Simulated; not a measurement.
# The cost of calculations on C3H8BZn

C3H8BZn has 13 atoms, and is taken here with a charge of +1 and with spin multiplicity 1. A run at the CCSD(T)/def2-SVP level (127 basis functions) finished in 39 s, on 2 threads of an Arm Neoverse V1. Every run below took under a minute.

Neighbour distances: Zn–C 1.98 Å, B–C 1.57 to 1.58 Å, C–H 1.10 to 1.12 Å. Single points, run with an electronic-structure code. Hardware for each run: 2 threads of an Arm Neoverse V1.

| Method | Basis | Energy (hartree) | Correlation energy (hartree) | Wall time | Notes |
| --- | --- | --- | --- | --- | --- |
| MP2 | def2-TZVPP (300 functions) | −1921.98173 | −1.44451 | 15 s | 9 frozen orbitals |
| CCSD(T) | def2-SVP (127 functions) | −1921.07010 | −0.92920 | 39 s | 9 frozen orbitals |

No cost ratio is given, since the runs differ in settings.

Another geometry was used too. Neighbour distances: Zn–C 2.06 Å, B–C 1.55 to 1.57 Å, C–H 1.08 to 1.10 Å. Single point, run with an electronic-structure code. Settings: def2-SVP (127 functions); no search from other starts. r²SCAN-D4 took 3.3 s on 2 threads of an Arm Neoverse V1. Result: energy −1922.62959 hartree.

The CCSD(T)/def2-SVP run was launched with `dft run input.yaml --threads 2 --pin off --max-ram 4350MiB --events-out events.jsonl --progress --plain --runs-dir runs`.

Each time is the wall time of a single run on a host shared with other jobs, which makes it rough. The times of the program are those of a development build of December 2026. Unless noted, its times include a search for a lower state from other starts. Results belong to these settings; their convergence is not shown here.
